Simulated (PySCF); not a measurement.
LuNH6 at 4 levels of theory: results, times and hardware

LuNH6 has 8 atoms, and is taken here as neutral and with spin multiplicity 1. A run at the PBE0 level (77 basis functions) took 3.2 s in PySCF, on 2 threads of an Arm Neoverse V1, building on an earlier run. Every run below took under a minute.

Neighbour distances: Lu–N 2.37 Å, Lu–H 1.96 Å, N–H 1.02 Å. Single points with forces, run with PySCF 2.14.0. Settings: Lu def2-SVP with ECP28, H def2-SVP, N def2-SVP (125 functions); density fitting; started from an earlier run. Hardware for each run: 2 threads of an Intel Xeon at 2.5 GHz (Skylake/Cascade Lake).

Method  Energy (hartree)  HOMO–LUMO gap (eV)  Dipole (D)  Wall time
BLYP    −1294.57000       3.64                5.68        28 s
M06-L   −1293.84817       4.68                5.48        39 s

No ratio is drawn from the two times, because of a start from an earlier run.

Another geometry was used too. Neighbour distances: Lu–N 2.41 Å, Lu–H 1.99 Å, N–H 1.02 Å. Single points with forces, run with PySCF 2.14.0. Settings: Lu lcecp-1-SVP with ECP60, H def2-SVP, N def2-SVP (77 functions); density fitting; 14 f electrons in the core, outside the multiplicity; started from an earlier run. Each run used 2 threads of an Arm Neoverse V1.

Method  Energy (hartree)  HOMO–LUMO gap (eV)  Dipole (D)  Wall time
HF      −97.44504         11.41               5.65        1.4 s
PBE0    −98.18970         6.05                5.57        3.2 s

No cost ratio is given, because of a start from an earlier run.

The PBE0 run was launched with:
    OMP_NUM_THREADS=2 python run.py

Each time is the wall time of a single run on a shared host, where other jobs can slow it. Results belong to these settings; their convergence is not shown here.
